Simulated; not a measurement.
# Timings for Cr2Al: PBE, PBEsol0 and more

The system is a crystal of composition Cr2Al. A run at the PBEsol0 level (3 atoms, 7×7×7 k mesh) took 97 s, on 2 threads of an Intel Xeon 6975P-C (Granite Rapids).

Cell: 3 atoms, space group I4/mmm, edges of 4.785 Å, angles of 144.3°, 144.3° and 51.3°, 12.35 Å³ per atom. Single points with forces and stress, run with an electronic-structure code.

| Method | Basis | k mesh | Gap (eV) | Pressure (GPa) | Largest force (eV/Å) | Wall time | Hardware | Notes |
| --- | --- | --- | --- | --- | --- | --- | --- | --- |
| PBE | PAW, 420 eV | 20×20×20 | none | 3.9 | 0.065 | 20 s | 1 thread, Arm Neoverse V2 | no spin polarisation; also populations |
| PBEsol | PAW, 420 eV | 32×32×32 | none | −2.5 | 0.146 | 86 s | 1 thread, Arm Neoverse V1 | no spin polarisation |
| r²SCAN | PAW, 500 eV | 13×13×13 | none | 6.9 | 0.439 | 3.4 min | 2 threads, Intel Xeon Platinum 8488C (Sapphire Rapids) | spin-polarised; also bands on a path, fields on a grid and band characters |
| PBEsol0 | PAW, 420 eV | 7×7×7 | none | −8.5 | 0.656 | 97 s | 2 threads, Intel Xeon 6975P-C (Granite Rapids) | spin-polarised |

No ratio to PBE is drawn for r²SCAN or PBEsol0, since the runs differ in hardware and settings.

The PBEsol0 run was launched with `dft run input.yaml --threads 2 --pin off --max-ram 5632MiB --backend cpu --events-out ev --progress --plain --runs-dir out`.

Times are wall-clock times, each measured once on a host shared with other jobs, which makes it rough. The times of the program are those of a development build of December 2026. With spin, its times can include a search for a lower state. Some runs may not have reached the lowest state. Results belong to these settings; their convergence is not shown here.
